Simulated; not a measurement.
# The cost of calculations on CH6BFGe

CH6BFGe (SMILES [BH3-][Ge+]([CH3])[F]) has 10 atoms, and is taken here as neutral and with spin multiplicity 1. A run at the r²SCAN-D4/def2-SVP level (104 basis functions) finished in 5.1 s, on 2 threads of an Intel Xeon at 2.5 GHz (Skylake/Cascade Lake). Every run below took under ten seconds.

Neighbour distances include: Ge–F 1.82 Å, Ge–C 2.05 Å, B–Ge 2.19 Å, C–H 1.09 Å. Single points, computed with an electronic-structure code. Each run used 2 threads of an Intel Xeon at 2.5 GHz (Skylake/Cascade Lake).
- r²SCAN-D4 (def2-SVP, 104 functions; no search from other starts): 5.1 s; energy −2242.92051 hartree
- HF (STO-3G, 39 functions): 1.5 s; energy −2215.01851 hartree

No ratio is drawn from the two times, since the runs differ in settings.

The r²SCAN-D4/def2-SVP run was launched with `dft run input.yaml --threads 2 --pin off --max-ram 4350MiB --events-out events.jsonl --progress --plain --runs-dir runs`.

Times are wall-clock times, each measured once on a host shared with other jobs, which makes it rough. The program was a development build of December 2026, and later builds may differ in speed. Unless noted, its times include a search for a lower state from other starts. Results belong to these settings; their convergence is not shown here.
